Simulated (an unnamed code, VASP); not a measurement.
# PdC18: PBE and r²SCAN

The system is a slab of composition PdC18. A relaxation of the atoms at the r²SCAN-D3(BJ) level (19 atoms, 2×2×1 k mesh) finished in 5.5 min in the unnamed code, on 2 threads of an AMD EPYC 7R43 (Zen 3).

Starting cell: 19 atoms, edges of 7.398, 7.398 and 11.000 Å, angles of 90°, 90° and 120°. Relaxation of the atoms, run with the unnamed code. Further output: fields on a grid. Settings: plane waves to 500 eV with PAW; a 2×2×1 k mesh; no spin polarisation. r²SCAN-D3(BJ) took 5.5 min on 2 threads of an AMD EPYC 7R43 (Zen 3). Result: gap 0.01 eV.

Starting cell: 19 atoms, edges of 7.398, 7.398 and 11.000 Å, angles of 90°, 90° and 120°. Its atoms' positions may differ from those above. Relaxation of the atoms, run with VASP 6.6.1. Settings: plane waves to 520 eV with PAW (C, Pd); a 2×2×1 k mesh; no spin polarisation; PBE. Result: gap 0.18 eV.

The r²SCAN-D3(BJ) run was launched with `dft run input.yaml --threads 2 --pin off --max-ram 5120MiB --backend cpu --events-out ev --progress --plain --runs-dir out`.

Times are wall-clock times, each measured once on a host shared with other jobs, which makes it rough. The unnamed code was a development build of December 2026, and later builds may differ in speed. Gaps lie between the cell's highest filled and lowest empty level on the k mesh. The results hold for the settings shown, and need not be converged.
